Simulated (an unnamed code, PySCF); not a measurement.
# What CCSD(T) cost for ZrI3Cl

ZrI3Cl (SMILES [Cl][Zr]([I])([I])[I]) has 5 atoms, and is taken here as neutral and with spin multiplicity 1. A run at the CCSD(T)/def2-SVP level (127 basis functions) finished in 18 s in the unnamed code, on 4 threads of an Intel Xeon 6975P-C (Granite Rapids).

Neighbour distances: Zr–I 2.68 Å, Zr–Cl 2.31 Å. Single points, computed with the unnamed code. Settings: core potential. Each run used 4 threads of an Intel Xeon 6975P-C (Granite Rapids).

| Method | Basis | Energy (hartree) | Correlation energy (hartree) | HOMO–LUMO gap (eV) | Dipole (D) | Wall time | Notes |
| --- | --- | --- | --- | --- | --- | --- | --- |
| BLYP-D4 | def2-TZVPP (248 functions) | −1400.51891 | – | 3.23 | – | 2.2 s |  |
| revPBE-D4 | def2-TZVPP (248 functions) | −1400.78855 | – | 3.28 | – | 2.1 s |  |
| B97M-V | def2-TZVPP (248 functions) | −1400.54380 | – | 3.70 | – | 7.0 s |  |
| r²SCAN-D4 | def2-TZVPP (248 functions) | −1401.04880 | – | 3.64 | 0.38 | 4.8 s | also forces |
| HSE06-D4 | def2-TZVPP (248 functions) | −1400.57024 | – | 4.25 | – | 4.0 s |  |
| PBE0-D4 | def2-TZVPP (248 functions) | −1400.58319 | – | 4.99 | – | 3.5 s |  |
| r²SCAN0-D4 | def2-TZVPP (248 functions) | −1400.92908 | – | 5.26 | – | 6.0 s |  |
| PBE-QIDH | def2-TZVPP (248 functions) | −1399.98300 | – | – | – | 6.5 s | 17 frozen orbitals |
| MP2 | def2-TZVPP (248 functions) | −1398.37019 | −2.03413 | – | – | 4.4 s | 17 frozen orbitals |
| RPA@PBE | def2-TZVPP (248 functions) | −1398.90846 | −2.64794 | – | – | 6.5 s | 17 frozen orbitals |
| CCSD(T) | def2-SVP (127 functions) | −1396.91961 | −0.78417 | – | – | 18 s | 17 frozen orbitals |

With matching settings and hardware, PBE-QIDH/def2-TZVPP took about 2.9 times as long as BLYP-D4/def2-TZVPP, MP2/def2-TZVPP about 2.0 times and RPA@PBE/def2-TZVPP about 2.9 times. No ratio to BLYP-D4/def2-TZVPP is drawn for r²SCAN-D4/def2-TZVPP or CCSD(T)/def2-SVP, since the runs differ in settings.

Neighbour distances: Zr–I 2.68 Å, Zr–Cl 2.31 Å. Single points, run with PySCF 2.14.0. Settings: density fitting; core potential. Each one ran with 2 threads of an AMD EPYC 7R43 (Zen 3).

| Method | Basis | Energy (hartree) | Correlation energy (hartree) | HOMO–LUMO gap (eV) | Dipole (D) | Notes |
| --- | --- | --- | --- | --- | --- | --- |
| PBE-D4 | def2-TZVPP (248 functions) | −1400.49806 | – | 3.26 | 0.40 |  |
| r²SCAN-D4 | def2-TZVPP (248 functions) | −1401.04891 | – | 3.64 | 0.38 |  |
| PBE0-D4 | def2-TZVPP (248 functions) | −1400.58326 | – | 4.99 | 0.38 |  |
| PBE-QIDH | def2-TZVPP (248 functions) | −1399.98299 | – | – | – | 17 frozen orbitals |
| MP2 | def2-TZVPP (248 functions) | −1398.37008 | −2.03407 | – | – | 17 frozen orbitals |
| CCSD(T) | def2-SVP (127 functions) | −1396.91991 | −0.78452 | – | – | 17 frozen orbitals |

The CCSD(T)/def2-SVP (unnamed code) run was launched with `dft run in.yaml --threads 4 --pin off --events-out ev --progress --plain --max-ram 11315MiB`.

Each time is the wall time of a single run on a host shared with other jobs, which makes it rough. The times of the unnamed code are those of a development build of December 2026. Unless noted, its times include a search for a lower state from other starts. The results hold for the settings shown, and need not be converged.
